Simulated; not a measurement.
# CH6BNSe at 2 levels of theory: results, times and hardware

CH6BNSe (SMILES [BH2-]1[NH2+]C[Se]1) has 10 atoms, and is taken here as neutral and with spin multiplicity 1. A run at the r²SCAN-D4/def2-SVP level (104 basis functions) needed 2.0 s, on 2 threads of an Arm Neoverse V1.

Neighbour distances include: C–Se 1.98 Å, B–Se 2.11 Å, C–N 1.47 Å, B–N 1.63 Å. Single points, run with an electronic-structure code. Hardware for each run: 2 threads of an Arm Neoverse V1.

| Method | Basis | Energy (hartree) | Wall time | Notes |
| --- | --- | --- | --- | --- |
| r²SCAN-D4 | def2-SVP (104 functions) | −2522.40563 | 2.0 s | no search from other starts |
| HF | STO-3G (39 functions) | −2492.59076 | 0.20 s |  |

No cost ratio is given, since the runs differ in settings.

The r²SCAN-D4/def2-SVP run was launched with `dft run input.yaml --threads 2 --pin off --max-ram 4350MiB --events-out events.jsonl --progress --plain --runs-dir runs`.

Times are wall-clock times, each measured once on a host shared with other jobs, which makes it rough. The times of the program are those of a development build of December 2026. Unless noted, its times include a search for a lower state from other starts. The results hold for the settings shown, and need not be converged.
